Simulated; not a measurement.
# AgGeH4SO: results and run times by method

AgGeH4SO has 8 atoms, and is taken here with a charge of +1 and with spin multiplicity 1. A run at the r²SCAN-D4/def2-SVP level (115 basis functions) needed 2.5 s, on 2 threads of an Arm Neoverse V2. Every run below took under ten seconds.

Neighbour distances include: Ag–S 2.42 Å, Ge–S 2.42 Å, Ge–O 2.21 Å, Ge–H 1.63 Å. Single points, computed with an electronic-structure code. Each one ran with 2 threads of an Arm Neoverse V2.
- r²SCAN-D4 (def2-SVP, 115 functions; no search from other starts; core potential): 2.5 s; energy −2699.11009 hartree
- HF (STO-3G, 63 functions): 0.78 s; energy −7667.49197 hartree

No cost ratio is given, since the runs differ in settings.

The r²SCAN-D4/def2-SVP run was launched with `dft run input.yaml --threads 2 --pin off --max-ram 4350MiB --events-out events.jsonl --progress --plain --runs-dir runs`.

Times are wall-clock times, each measured once on a shared host, where other jobs can slow it. The times of the program are those of a development build of December 2026. Unless noted, its times include a search for a lower state from other starts. The results hold for the settings shown, and need not be converged.
